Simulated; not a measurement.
Timings for CH5LiSn: HF and r²SCAN

CH5LiSn has 8 atoms, and is taken here as neutral and with spin multiplicity 1. A run at the r²SCAN-D4/def2-SVP level (74 basis functions) took 7.5 s, on 1 thread of an AMD EPYC (Zen 3). Every run below took under ten seconds.

Neighbour distances include: Sn–C 2.25 Å, Li–C 2.17 Å, Sn–H 1.83 Å, C–H 1.09 Å. Single points, computed with an electronic-structure code. Hardware for each run: 1 thread of an AMD EPYC (Zen 3).

Method     Basis                    Energy (hartree)  Wall time  Notes
r²SCAN-D4  def2-SVP (74 functions)  −262.85434        7.5 s      no search from other starts; core potential
HF         STO-3G (42 functions)    −6010.85858       1.3 s

No cost ratio is given, since the runs differ in settings.

The r²SCAN-D4/def2-SVP run was launched with:
    dft run input.yaml --threads 1 --pin off --max-ram 2610MiB --events-out events.jsonl --progress --plain --runs-dir runs

Times are wall-clock times, each measured once on a shared host, where other jobs can slow it. The times of the program are those of a development build of December 2026. Unless noted, its times include a search for a lower state from other starts. The results hold for the settings shown, and need not be converged.
